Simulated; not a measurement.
What PBE and CCSD(T) cost for AlH2O3

AlH2O3 has 6 atoms, and is taken here with a charge of −1 and with spin multiplicity 1. A run at the CCSD(T)/def2-TZVPPD level (202 basis functions) took 74 s, on 2 threads of an Intel Xeon Platinum 8488C (Sapphire Rapids). Every run below took under five minutes.

Neighbour distances: Al–O 1.65 Å, O–O 1.38 Å, O–H 0.96 to 1.03 Å. No bond of normal length joins AlO2 and H2O, which come within 1.55 Å. Single points, run with an electronic-structure code. Settings: def2-TZVPPD (202 functions). Each one ran with 2 threads of an Intel Xeon Platinum 8488C (Sapphire Rapids).

Method     Energy (hartree)  Correlation energy (hartree)  HOMO–LUMO gap (eV)  Wall time  Notes
PBE-D4     −469.04125        –                             –                   2.3 s
r²SCAN-D4  −469.25409        –                             –                   3.1 s
B3LYP-D4   −469.42561        –                             –                   3.9 s
PBE0-D4    −469.03516        –                             3.73                4.2 s
ωB97M-V    −469.30988        –                             –                   7.5 s
CCSD(T)    −468.57357        −0.87241                      –                   74 s       8 frozen orbitals

On like hardware and at like settings, r²SCAN-D4 took about 1.3 times as long as PBE-D4, ωB97M-V about 3.3 times and CCSD(T) about 32 times.

The CCSD(T) run was launched with:
    dft run in.yaml --threads 2 --pin off --events-out ev --progress --plain --max-ram 4352MiB

Times are wall-clock times, each measured once on a host shared with other jobs, which makes it rough. The program was a development build of December 2026, and later builds may differ in speed. Unless noted, its times include a search for a lower state from other starts. The results hold for the settings shown, and need not be converged.
